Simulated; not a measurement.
# Si2H2F2 at 2 levels of theory: results, times and hardware

Si2H2F2 has 6 atoms, and is taken here as neutral and with spin multiplicity 1. A geometry optimisation at the PBE0-D4/def2-TZVP level (148 basis functions) needed 25 s, on 2 threads of an Arm Neoverse V2. Every run below took under a minute.

Neighbour distances at the start: Si–Si 2.24 Å, Si–F 1.75 to 2.09 Å, Si–H 1.50 Å, F–H 1.01 Å. Geometry optimisation, run with an electronic-structure code. Settings: def2-TZVP (148 functions). PBE0-D4 took 25 s on 2 threads of an Arm Neoverse V2. Result: energy −779.50846 hartree, dipole 1.05 D.

Neighbour distances at the start: Si–Si 2.23 Å, Si–F 1.60 Å, Si–H 1.49 Å, F–H 0.91 Å. Geometry optimisation, computed with an electronic-structure code. Settings: def2-SVP (74 functions). PBE-D4 took 29 s on 2 threads of an Arm Neoverse V2. Result: energy −779.01208 hartree, dipole 0.99 D.

The PBE0-D4/def2-TZVP run was launched with `dft run in.yaml --threads 2 --pin off --events-out ev --progress --plain --max-ram 4352MiB`.

Each time is the wall time of a single run on a host shared with other jobs, which makes it rough. The times of the program are those of a development build of December 2026. Unless noted, its times include a search for a lower state from other starts. The results hold for the settings shown, and need not be converged.
